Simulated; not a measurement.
# How long does r²SCAN take for ScZrRu2?

The system is a crystal of composition ScZrRu2. A relaxation of cell and atoms at the r²SCAN level (4 atoms, 12×12×12 k mesh) finished in 93 s, on 1 thread of an Arm Neoverse V1. Every run below took under five minutes.

Starting cell: 4 atoms, space group Fm-3m, edges of 4.564 Å, angles of 60°, 16.81 Å³ per atom. Relaxations of cell and atoms, run with an electronic-structure code. Settings: a 12×12×12 k mesh; no spin polarisation.
- PBE (plane waves to 420 eV with PAW): 23 s on 1 thread of an Intel Xeon Platinum 8488C (Sapphire Rapids); relaxed volume 16.96 Å³/atom, no gap
- r²SCAN (plane waves to 500 eV with PAW): 93 s on 1 thread of an Arm Neoverse V1; relaxed volume 16.74 Å³/atom, no gap

No ratio is drawn from the two times, since the runs differ in hardware and settings.

The r²SCAN run was launched with `dft run input.yaml --threads 1 --pin off --max-ram 2560MiB --backend cpu --events-out ev --progress --plain --runs-dir out`.

Each time is the wall time of a single run on a host shared with other jobs, which makes it rough. The times of the program are those of a development build of December 2026. Results belong to these settings; their convergence is not shown here.
